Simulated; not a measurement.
# How long does r²SCAN take for Sn2Ge60P2?

The system is a supercell of composition Sn2Ge60P2. A relaxation of the atoms and part of the cell at the r²SCAN level (64 atoms, 2×2×2 k mesh) needed 11 min, on 8 threads of an Intel Xeon Platinum 8488C (Sapphire Rapids).

Starting cell: 64 atoms, edges of 11.351 Å, angles of 90°, 22.85 Å³ per atom. Relaxations of the atoms and part of the cell, computed with an electronic-structure code. Settings: a 2×2×2 k mesh; no spin polarisation. Each run used 8 threads of an Intel Xeon Platinum 8488C (Sapphire Rapids).
- PBEsol (plane waves to 420 eV with PAW): 8.0 min; relaxed volume 23.23 Å³/atom, no gap
- r²SCAN (plane waves to 500 eV with PAW): 11 min; relaxed volume 23.11 Å³/atom, no gap

No ratio is drawn from the two times, since the runs differ in settings.

The r²SCAN run was launched with `dft run input.yaml --threads 8 --pin off --max-ram 24576MiB --backend cpu --events-out ev --progress --plain --runs-dir out`.

Each time is the wall time of a single run on a host shared with other jobs, which makes it rough. The program was a development build of December 2026, and later builds may differ in speed. Results belong to these settings; their convergence is not shown here.
